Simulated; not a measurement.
# The cost of calculations on CH7FGeO

CH7FGeO has 11 atoms, and is taken here as neutral and with spin multiplicity 1. A run at the CCSD(T)/def2-TZVPP level (239 basis functions) took 62 s, on 8 threads of a virtual AMD Turin. Every run below took under five minutes.

Neighbour distances include: Ge–F 2.08 Å, Ge–O 1.98 Å, C–O 1.42 Å, Ge–H 1.53 to 1.56 Å. The geometry comes from a search for a transition state. Single points, computed with an electronic-structure code. Each one ran with 8 threads of a virtual AMD Turin.

| Method | Basis | Energy (hartree) | Correlation energy (hartree) | HOMO–LUMO gap (eV) | Wall time | Notes |
| --- | --- | --- | --- | --- | --- | --- |
| BLYP-D4 | def2-TZVPP (239 functions) | −2294.47838 | – | – | 1.5 s |  |
| PBE-D4 | def2-TZVPP (239 functions) | −2293.91323 | – | – | 1.5 s |  |
| B97M-V | def2-TZVPP (239 functions) | −2294.01255 | – | – | 3.5 s |  |
| r²SCAN-D4 | def2-TZVPP (239 functions) | −2294.34842 | – | – | 2.2 s |  |
| HF | STO-3G (40 functions) | −2265.02842 | – | – | 0.35 s |  |
| B3LYP-D4 | def2-TZVPP (239 functions) | −2294.52647 | – | – | 1.8 s |  |
| PBE0-D4 | def2-TZVPP (239 functions) | −2293.97293 | – | 8.11 | 2.0 s |  |
| ωB97M-V | def2-TZVPP (239 functions) | −2294.25635 | – | – | 3.6 s |  |
| PBE-QIDH | def2-TZVPP (239 functions) | −2293.61615 | – | – | 3.0 s | 12 frozen orbitals |
| MP2 | def2-QZVPP (470 functions) | −2293.01076 | −1.28927 | – | 11 s | 12 frozen orbitals |
| RPA@PBE | def2-TZVPP (239 functions) | −2293.13570 | −1.54110 | – | 2.7 s | 12 frozen orbitals |
| CCSD(T) | def2-TZVPP (239 functions) | −2292.69779 | −1.02907 | – | 62 s | 12 frozen orbitals |

On like hardware and at like settings, PBE-QIDH/def2-TZVPP took about 2.0 times as long as PBE-D4/def2-TZVPP, RPA@PBE/def2-TZVPP about 1.8 times and CCSD(T)/def2-TZVPP about 41 times. No ratio to PBE-D4/def2-TZVPP is drawn for MP2/def2-QZVPP, since the runs differ in settings.

The CCSD(T)/def2-TZVPP run was launched with `dft run in.yaml --threads 8 --pin off --events-out ev --progress --plain --max-ram 19148MiB`.

Each time is the wall time of a single run on a shared host, where other jobs can slow it. The times of the program are those of a development build of December 2026. Unless noted, its times include a search for a lower state from other starts. The results hold for the settings shown, and need not be converged.
